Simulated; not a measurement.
Al2O3 at 2 levels of theory: results, times and hardware

The system is a periodic cell of composition Al2O3. A run at the HSE06 level (120 atoms, 1×1×1 shifted k mesh) needed 71 s, on one NVIDIA H100 GPU and 4 threads of an AMD EPYC 7R13 (Zen 3). Every run below took under five minutes.

Cell: 120 atoms, space group P1, edges of 9.605, 9.605 and 13.092 Å, angles of 90°, 90° and 120°, 8.72 Å³ per atom. Single points with forces, populations and analysis of states, run with an electronic-structure code. Settings: plane waves to 420 eV with PAW; a 1×1×1 shifted k mesh; no spin polarisation; symmetry off. Each run used one NVIDIA H100 GPU and 4 threads of an AMD EPYC 7R13 (Zen 3).

Method  Gap (eV)  Largest force (eV/Å)  Wall time
PBE     5.82      6.465                 23 s
HSE06   7.66      6.527                 71 s

No cost ratio is given, because of a GPU on a shared host. From PBE to HSE06 the gap goes from 5.82 to 7.66 eV. The forces show that the atoms are well away from equilibrium. A busy host probably lengthened the runs of PBE and HSE06.

The HSE06 run was launched with:
    dft run in.yaml --threads 4 --pin off --max-ram 42750MiB --runs-dir r --events-out ev --progress --plain --backend cuda --devices 0, --max-vram 37GiB

Each time is the wall time of a single run on a shared host, where other jobs can slow it. Other jobs may have used the GPU too. The times of the program are those of a development build of December 2026. Gaps are read on the k mesh, which can miss the band edges. The 1×1×1 mesh is coarse, and a denser one would cost more. The results hold for the settings shown, and need not be converged.
